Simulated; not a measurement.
WN2 at 6 levels of theory: results, times and hardware

WN2 has 3 atoms, and is taken here as neutral and with spin multiplicity 3, which need not be its ground state. A run at the B2PLYP/def2-SVP level (60 basis functions) took 18 s, on 1 thread of an AMD EPYC 7R13 (Zen 3). Every run below took under a minute.

Neighbour distances: W–N 1.66 to 2.04 Å. Single points, run with an electronic-structure code. Settings: def2-SVP (60 functions); unrestricted; core potential. Hardware for each run: 1 thread of an AMD EPYC 7R13 (Zen 3).

Method   Energy (hartree)  Wall time  Notes
PBE      −176.28782        5.0 s
r²SCAN   −176.32632        9.5 s
B3LYP    −176.36474        4.0 s
PBE0     −176.19677        4.6 s
ωB97M-V  −176.19228        18 s
B2PLYP   −176.04203        18 s       6 frozen orbitals

No ratio to PBE is drawn for the higher levels, because of searches for a lower state. ⟨S²⟩ of the unrestricted determinant reaches 2.71, against 2.00 for a pure spin state.

The B2PLYP run was launched with:
    dft run in.yaml --threads 1 --pin off --events-out ev --progress --plain --max-ram 5632MiB --backend cpu

Times are wall-clock times, each measured once on a shared host, where other jobs can slow it. The times of the program are those of a development build of December 2026. Unless noted, its times include a search for a lower state from other starts. Results belong to these settings; their convergence is not shown here.
